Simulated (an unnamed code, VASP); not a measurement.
# Al32SiAs31: results and run times by method

The system is a supercell of composition Al32SiAs31 with a charge of +1 per cell. A run at the HSE06 level (64 atoms, 1×1×1 shifted k mesh) took 35 s in the unnamed code, on one NVIDIA GB300 GPU and 8 threads of an Arm Neoverse V2.

Cell: 64 atoms, edges of 11.348 Å, angles of 90°, 22.83 Å³ per atom. Single point with forces, populations and analysis of states, computed with the unnamed code. Settings: plane waves to 420 eV with PAW; a 1×1×1 shifted k mesh; no spin polarisation; symmetry off. HSE06 took 35 s on one NVIDIA GB300 GPU and 8 threads of an Arm Neoverse V2. Result: largest force 0.334 eV/Å.

At one k point in this cell, the results of HSE06 may be off.

The cell is the same as above. Single point with forces and stress, computed with VASP 6.6.1. Settings: plane waves to 400 eV with PAW (Al, As, Si); a 1×1×1 shifted k mesh; no spin polarisation; symmetry off. PBEsol result: largest force 0.391 eV/Å.

The HSE06 run was launched with `dft run in.yaml --threads 8 --pin off --max-ram 118750MiB --runs-dir r --events-out ev --progress --plain --backend cuda --devices 0,`.

Each time is the wall time of a single run on a shared host, where other jobs can slow it. Other jobs may have used the GPU too. The times of the unnamed code are those of a development build of December 2026. The results hold for the settings shown, and need not be converged.
